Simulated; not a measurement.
# C2H4AlN at 6 levels of theory: results, times and hardware

C2H4AlN has 8 atoms, and is taken here as neutral and with spin multiplicity 1. A run at the CCSD(T)/def2-TZVPP level (191 basis functions) took 51 s, on 2 threads of an Arm Neoverse V1.

Neighbour distances include: Al–C 1.82 to 2.02 Å, C–N 1.16 Å, Al–H 1.58 Å, N–H 1.00 Å. Single points, computed with an electronic-structure code. Settings: def2-TZVPP (191 functions). Each run used 2 threads of an Arm Neoverse V1.
- PBE-D4: 1.9 s; energy −375.44965 hartree
- r²SCAN-D4: 4.1 s; energy −375.64443 hartree
- B3LYP-D4: 2.6 s; energy −375.78684 hartree
- PBE0-D4: 2.6 s; energy −375.47070 hartree, HOMO–LUMO gap 3.21 eV
- ωB97M-V: 9.5 s; energy −375.67307 hartree
- CCSD(T) (8 frozen orbitals): 51 s; energy −375.03246 hartree, correlation energy −0.65664 hartree

With matching settings and hardware, r²SCAN-D4 took about 2.2 times as long as PBE-D4, ωB97M-V about 5.0 times and CCSD(T) about 27 times.

The CCSD(T) run was launched with `dft run in.yaml --threads 2 --pin off --events-out ev --progress --plain --max-ram 4352MiB`.

Each time is the wall time of a single run on a shared host, where other jobs can slow it. The times of the program are those of a development build of December 2026. Unless noted, its times include a search for a lower state from other starts. The results hold for the settings shown, and need not be converged.
